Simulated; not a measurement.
# What PBE0 and CCSD(T) cost for CHClFGe

CHClFGe has 5 atoms, and is taken here with a charge of +1 and with spin multiplicity 1. A run at the CCSD(T)/def2-TZVP level (153 basis functions) finished in 57 s, on 1 thread of an Intel Xeon Platinum 8259CL (Cascade Lake). Every run below took under a minute.

Neighbour distances include: Ge–Cl 2.35 Å, Ge–C 2.06 Å, C–Cl 2.02 Å, C–F 1.31 Å. Single points, run with an electronic-structure code. Each run used 1 thread of an Intel Xeon Platinum 8259CL (Cascade Lake).
- PBE0 (def2-TZVPD, 186 functions; also forces): 11 s; energy −2674.94492 hartree, HOMO–LUMO gap 4.73 eV
- CCSD(T) (def2-TZVP, 153 functions; 16 frozen orbitals): 57 s; energy −2673.36494 hartree, correlation energy −0.85490 hartree

No ratio is drawn from the two times, since the runs differ in settings.

The CCSD(T)/def2-TZVP run was launched with `dft run input.yaml --threads 1 --pin off --max-ram 2610MiB --events-out events.jsonl --progress --plain --runs-dir runs`.

Times are wall-clock times, each measured once on a shared host, where other jobs can slow it. The program was a development build of December 2026, and later builds may differ in speed. Unless noted, its times include a search for a lower state from other starts. Results belong to these settings; their convergence is not shown here.
